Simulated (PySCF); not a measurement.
How long does PBE0 take for C2H5BrOSi?

C2H5BrOSi (SMILES CC(=O)[SiH2]Br) has 10 atoms, and is taken here as neutral and with spin multiplicity 1. An NMR calculation at the PBE0/pcSseg-1 level (141 basis functions) took 36 s in PySCF, on 1 thread of an Intel Xeon at 2.5 GHz. Every run below took under five minutes.

Neighbour distances include: Si–Br 2.23 Å, Si–C 1.93 Å, C–O 1.21 Å, C–C 1.50 Å. NMR calculations, computed with PySCF 2.14.0 (with in-house routines). Settings: density fitting. Each run used 1 thread of an Intel Xeon at 2.5 GHz.

Method  Basis                     Mean C shielding (ppm)  Mean H shielding (ppm)  HOMO–LUMO gap (eV)  Wall time  Notes
PBE     pcSseg-2 (284 functions)  35.3                    27.59                   3.14                2.4 min
PBE0    pcSseg-1 (141 functions)  41.3                    27.57                   5.83                36 s       continuum solvent, dimethylsulfoxide

No ratio is drawn from the two times, since the runs differ in settings.

Times are wall-clock times, each measured once on a host shared with other jobs, which makes it rough. The results hold for the settings shown, and need not be converged.
